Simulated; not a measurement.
# GeSiNH6 at 2 levels of theory: results, times and hardware

GeSiNH6 has 9 atoms, and is taken here as neutral and with spin multiplicity 2. A run at the r²SCAN-D4/def2-SVP level (94 basis functions) finished in 3.0 s, on 2 threads of an Intel Xeon Platinum 8259CL (Cascade Lake). Every run below took under ten seconds.

Neighbour distances include: Ge–N 1.84 Å, Si–N 1.73 Å, Ge–H 1.66 Å, Si–H 1.45 to 1.46 Å. No bond of normal length joins GeSiNH4, H and H, which come within 0.79 Å. Single points, computed with an electronic-structure code. Settings: unrestricted. Each one ran with 2 threads of an Intel Xeon Platinum 8259CL (Cascade Lake).

| Method | Basis | Energy (hartree) | Wall time | Notes |
| --- | --- | --- | --- | --- |
| r²SCAN-D4 | def2-SVP (94 functions) | −2424.31704 | 3.0 s | no search from other starts |
| HF | STO-3G (38 functions) | −2394.46432 | 0.58 s |  |

No ratio is drawn from the two times, since the runs differ in settings.

The r²SCAN-D4/def2-SVP run was launched with `dft run input.yaml --threads 2 --pin off --max-ram 4350MiB --events-out events.jsonl --progress --plain --runs-dir runs`.

Times are wall-clock times, each measured once on a shared host, where other jobs can slow it. The program was a development build of December 2026, and later builds may differ in speed. Unless noted, its times include a search for a lower state from other starts. The results hold for the settings shown, and need not be converged.
